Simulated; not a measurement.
# The cost of calculations on Al3NO3

The system is a periodic cell of composition Al3NO3. A run at the r²SCAN level (28 atoms, 4×4×3 k mesh) finished in 50 s, on 1 thread of an Intel Xeon Platinum 8488C (Sapphire Rapids).

Cell: 28 atoms, space group Pnma, edges of 5.710, 5.662 and 8.068 Å, angles of 90°, 9.32 Å³ per atom. Single points with forces, stress, populations and field gradients, computed with an electronic-structure code. Settings: a 4×4×3 k mesh; no spin polarisation. Hardware for each run: 1 thread of an Intel Xeon Platinum 8488C (Sapphire Rapids).
- PBE (plane waves to 420 eV with PAW): 26 s; gap 4.09 eV, pressure 0.5 GPa, largest force 0.039 eV/Å
- r²SCAN (plane waves to 500 eV with PAW): 50 s; gap 4.81 eV, pressure −6.0 GPa, largest force 0.100 eV/Å

No cost ratio is given, since the runs differ in settings.

The r²SCAN run was launched with `dft run input.yaml --threads 1 --pin off --max-ram 2560MiB --backend cpu --events-out ev --progress --plain --runs-dir out`.

Each time is the wall time of a single run on a shared host, where other jobs can slow it. The times of the program are those of a development build of December 2026. Gaps are read on the k mesh, which can miss the band edges. The results hold for the settings shown, and need not be converged.
